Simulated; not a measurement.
# Timings for C2H6FGaO: HF and r²SCAN

C2H6FGaO has 11 atoms, and is taken here as neutral and with spin multiplicity 1. A run at the r²SCAN-D4/def2-SVP level (118 basis functions) finished in 2.1 s, on 2 threads of an Intel Xeon Platinum 8259CL (Cascade Lake). Every run below took under ten seconds.

Neighbour distances include: Ga–F 1.80 Å, Ga–C 2.01 to 2.18 Å, C–O 1.26 Å, Ga–H 1.59 Å. Single points, run with an electronic-structure code. Each run used 2 threads of an Intel Xeon Platinum 8259CL (Cascade Lake).

| Method | Basis | Energy (hartree) | HOMO–LUMO gap (eV) | Wall time | Notes |
| --- | --- | --- | --- | --- | --- |
| r²SCAN-D4 | def2-SVP (118 functions) | −2179.13200 | 2.96 | 2.1 s | no search from other starts |
| HF | STO-3G (44 functions) | −2150.96644 | – | 0.42 s |  |

No cost ratio is given, since the runs differ in settings.

The r²SCAN-D4/def2-SVP run was launched with `dft run input.yaml --threads 2 --pin off --max-ram 5220MiB --events-out events.jsonl --progress --plain --runs-dir runs`.

Each time is the wall time of a single run on a host shared with other jobs, which makes it rough. The times of the program are those of a development build of December 2026. Unless noted, its times include a search for a lower state from other starts. Results belong to these settings; their convergence is not shown here.
